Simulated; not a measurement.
# LiPd2Sn: results and run times by method

The system is a crystal of composition LiPd2Sn. A relaxation of cell and atoms at the r²SCAN level (4 atoms, 12×12×12 k mesh) took 84 s, on 1 thread of an Arm Neoverse V2. Every run below took under five minutes.

Starting cell: 4 atoms, space group Fm-3m, edges of 4.455 Å, angles of 60°, 15.63 Å³ per atom. Relaxations of cell and atoms, run with an electronic-structure code. Settings: a 12×12×12 k mesh; no spin polarisation.

| Method | Basis | Relaxed volume (Å³/atom) | Gap (eV) | Wall time | Hardware |
| --- | --- | --- | --- | --- | --- |
| PBE | PAW, 420 eV | 16.01 | none | 39 s | 1 thread, Arm Neoverse V1 |
| r²SCAN | PAW, 500 eV | 15.58 | none | 84 s | 1 thread, Arm Neoverse V2 |

No ratio is drawn from the two times, since the runs differ in hardware and settings.

The r²SCAN run was launched with `dft run input.yaml --threads 1 --pin off --max-ram 2560MiB --backend cpu --events-out ev --progress --plain --runs-dir out`.

Times are wall-clock times, each measured once on a shared host, where other jobs can slow it. The program was a development build of December 2026, and later builds may differ in speed. Results belong to these settings; their convergence is not shown here.
